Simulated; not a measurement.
# How long does r²SCAN take for In3BiP12?

The system is a crystal of composition In3BiP12. A relaxation of cell and atoms at the r²SCAN level (16 atoms, 6×6×6 k mesh) finished in 3.0 min, on 2 threads of an AMD EPYC 9R45 (Zen 5).

Starting cell: 16 atoms, space group R3m, edges of 7.469, 7.469 and 8.299 Å, angles of 63.3°, 63.3° and 60°, 21.41 Å³ per atom. Relaxation of cell and atoms, computed with an electronic-structure code. Settings: plane waves to 500 eV with PAW; a 6×6×6 k mesh; no spin polarisation. r²SCAN took 3.0 min on 2 threads of an AMD EPYC 9R45 (Zen 5). Result: relaxed volume 21.18 Å³/atom, no gap.

Starting cell: 16 atoms, space group R3m, edges of 7.425, 7.425 and 8.072 Å, angles of 62.6°, 62.6° and 60°, 20.41 Å³ per atom. Relaxation of cell and atoms, run with an electronic-structure code. Settings: plane waves to 420 eV with PAW; a 6×6×6 k mesh; no spin polarisation. PBEsol took 4.1 min on 2 threads of an Arm Neoverse V2. Result: relaxed volume 20.25 Å³/atom, no gap.

The r²SCAN run was launched with `dft run input.yaml --threads 2 --pin off --max-ram 5120MiB --backend cpu --events-out ev --progress --plain --runs-dir out`.

Each time is the wall time of a single run on a shared host, where other jobs can slow it. The program was a development build of December 2026, and later builds may differ in speed. The results hold for the settings shown, and need not be converged.
